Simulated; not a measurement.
Pb2Se3 at 3 levels of theory: results, times and hardware

Pb2Se3 has 5 atoms, and is taken here with a charge of −1 and with spin multiplicity 2. A run at the PBE0-D4/def2-TZVPD level (283 basis functions) needed 73 s, on 4 threads of an Arm Neoverse V1. Every run below took under five minutes.

Neighbour distances: Pb–Pb 3.61 Å, Pb–Se 2.72 to 2.92 Å, Se–Se 2.42 Å. Single points, computed with an electronic-structure code. Settings: def2-TZVPD (283 functions); unrestricted; no search from other starts; core potential. Hardware for each run: 4 threads of an Arm Neoverse V1.

Method     Energy (hartree)  Wall time  Notes
PBE-D4     −7589.67392       44 s       started from an earlier run
r²SCAN-D4  −7590.81791       1.7 min    started from an earlier run
PBE0-D4    −7589.82237       73 s

No ratio to PBE-D4 is drawn for r²SCAN-D4 or PBE0-D4, because of different settings or a start from an earlier run. The highest filled level lies above zero in at least one run, where the extra charge is then held only by the finite basis.

The PBE0-D4 run was launched with:
    dft run in.yaml --threads 4 --pin off --events-out ev --progress --plain --max-ram 4787MiB

Times are wall-clock times, each measured once on a host shared with other jobs, which makes it rough. The times of the program are those of a development build of December 2026. The results hold for the settings shown, and need not be converged.
